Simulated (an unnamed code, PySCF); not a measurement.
The cost of calculations on C4H8SSi2

C4H8SSi2 (SMILES [SiH3]c1ccsc1[SiH3]) has 15 atoms, and is taken here as neutral and with spin multiplicity 1. A run at the CCSD(T)/def2-SVP level (150 basis functions) needed 81 s in the unnamed code, on 2 threads of an Intel Xeon at 2.5 GHz (Skylake/Cascade Lake).

Neighbour distances include: C–S 1.72 to 1.74 Å, Si–C 1.88 to 1.89 Å, C–C 1.37 to 1.44 Å, Si–H 1.49 Å. Single points, run with the unnamed code. Hardware for each run: 2 threads of an Intel Xeon at 2.5 GHz (Skylake/Cascade Lake).

Method   Basis                       Energy (hartree)  Correlation energy (hartree)  Wall time  Notes
MP2      def2-TZVPP (362 functions)  −1132.66052       −1.06658                      61 s       19 frozen orbitals
CCSD(T)  def2-SVP (150 functions)    −1132.04731       −0.96835                      81 s       19 frozen orbitals

No ratio is drawn from the two times, since the runs differ in settings.

Another geometry was used too. Neighbour distances include: C–S 1.72 to 1.74 Å, Si–C 1.87 to 1.88 Å, C–C 1.35 to 1.42 Å, Si–H 1.46 to 1.47 Å. NMR calculation with field gradients, run with PySCF 2.14.0 (with in-house routines). Settings: pcSseg-1 (180 functions); density fitting; PBE0. Result: mean C shielding 44.4 ppm, mean H shielding 26.34 ppm, HOMO–LUMO gap 6.00 eV.

Neighbour distances include: C–S 1.72 to 1.74 Å, Si–C 1.87 to 1.88 Å, C–C 1.35 to 1.42 Å, Si–H 1.46 to 1.47 Å. Single point, run with the unnamed code. Settings: def2-SVP (150 functions); no search from other starts. r²SCAN-D4 took 7.8 s on 2 threads of an Intel Xeon at 2.5 GHz (Skylake/Cascade Lake). Result: energy −1133.80590 hartree, HOMO–LUMO gap 4.49 eV.

The CCSD(T)/def2-SVP run was launched with:
    dft run input.yaml --threads 2 --pin off --max-ram 5220MiB --events-out events.jsonl --progress --plain --runs-dir runs

Times are wall-clock times, each measured once on a shared host, where other jobs can slow it. The times of the unnamed code are those of a development build of December 2026. Unless noted, its times include a search for a lower state from other starts. Results belong to these settings; their convergence is not shown here.
